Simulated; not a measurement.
# Ti24O49: results and run times by method

The system is a supercell of composition Ti24O49. A run at the HSE06 level (73 atoms, 1×1×1 shifted k mesh) needed 16 s, on one NVIDIA GB200 GPU and 8 threads of an Arm Neoverse V2. Every run below took under five minutes.

Cell: 73 atoms, edges of 9.183, 9.183 and 8.817 Å, angles of 90°, 10.18 Å³ per atom. Single points with forces, populations and analysis of states, run with an electronic-structure code. Settings: a 1×1×1 shifted k mesh; no spin polarisation; symmetry off.
- PBE (plane waves to 420 eV with PAW): 3.4 s on one NVIDIA H100 GPU and 4 threads of an AMD EPYC 7R13 (Zen 3); gap 2.24 eV, largest force 0.300 eV/Å
- r²SCAN (plane waves to 500 eV with PAW): 6.0 s on one NVIDIA H100 GPU and 4 threads of an AMD EPYC 7R13 (Zen 3); gap 2.59 eV, largest force 0.082 eV/Å
- HSE06 (plane waves to 420 eV with PAW): 16 s on one NVIDIA GB200 GPU and 8 threads of an Arm Neoverse V2; gap 3.78 eV, largest force 0.722 eV/Å
- PBE0 (plane waves to 420 eV with PAW): 26 s on one NVIDIA H100 GPU and 4 threads of an AMD EPYC 7R13 (Zen 3); gap 4.54 eV, largest force 0.718 eV/Å

No ratio to PBE is drawn for r²SCAN, HSE06 or PBE0, because of different hardware or settings or a GPU on a shared host. From PBE to HSE06 the gap goes from 2.24 to 3.78 eV.

Starting cell: 73 atoms, edges of 9.183, 9.183 and 8.817 Å, angles of 90°, 10.18 Å³ per atom. Its atoms' positions may differ from those above. Relaxation of the atoms, run with an electronic-structure code. Further output: populations and analysis of states. Settings: plane waves to 420 eV with PAW; a 1×1×1 shifted k mesh; no spin polarisation; symmetry off. HSE06 took 71 s on one NVIDIA GB300 GPU and 8 threads of an Arm Neoverse V2. Result: gap 3.81 eV.

The HSE06 (single point) run was launched with `dft run in.yaml --threads 8 --pin off --max-ram 118750MiB --runs-dir r --events-out ev --progress --plain --backend cuda --devices 0, --max-vram 170GiB`.

Times are wall-clock times, each measured once on a host shared with other jobs, which makes it rough. Other jobs may have used the GPU too. The program was a development build of December 2026, and later builds may differ in speed. Gaps lie between the cell's highest filled and lowest empty level on the k mesh. The 1×1×1 mesh is coarse, and a denser one would cost more. The results hold for the settings shown, and need not be converged.
